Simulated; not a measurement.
# The cost of calculations on GaGe

GaGe has 2 atoms, and is taken here with a charge of +1 and with spin multiplicity 1. A run at the CCSD(T)/def2-QZVPP level (178 basis functions) finished in 69 s, on 1 thread of an Arm Neoverse V2.

Neighbour distances: Ga–Ge 2.88 Å. Single points, computed with an electronic-structure code. Settings: def2-QZVPP (178 functions). Hardware for each run: 1 thread of an Arm Neoverse V2.

| Method | Energy (hartree) | Correlation energy (hartree) | Wall time | Notes |
| --- | --- | --- | --- | --- |
| BLYP | −4001.78579 | – | 65 s | unrestricted |
| PBE | −4001.02809 | – | 52 s | unrestricted |
| B97M-V | −4000.85337 | – | 3.4 min | unrestricted |
| r²SCAN | −4001.59337 | – | 2.8 min | unrestricted |
| HF | −3998.43556 | – | 1.7 min | unrestricted |
| B3LYP | −4001.72951 | – | 2.1 min | unrestricted |
| PBE0 | −4001.10732 | – | 81 s | unrestricted |
| B2PLYP | −4000.80020 | – | 1.7 min | 28 frozen orbitals; unrestricted |
| CCSD(T) | −3998.54243 | −0.13877 | 69 s | 28 frozen orbitals |

No ratio to PBE is drawn for the higher levels, because of different settings or searches for a lower state. ⟨S²⟩ of the unrestricted determinant reaches 1.07, against 0.00 for a pure spin state.

The CCSD(T) run was launched with `dft run in.yaml --threads 1 --pin off --events-out ev --progress --plain --max-ram 2393MiB`.

Times are wall-clock times, each measured once on a shared host, where other jobs can slow it. The times of the program are those of a development build of December 2026. Unless noted, its times include a search for a lower state from other starts. Results belong to these settings; their convergence is not shown here.
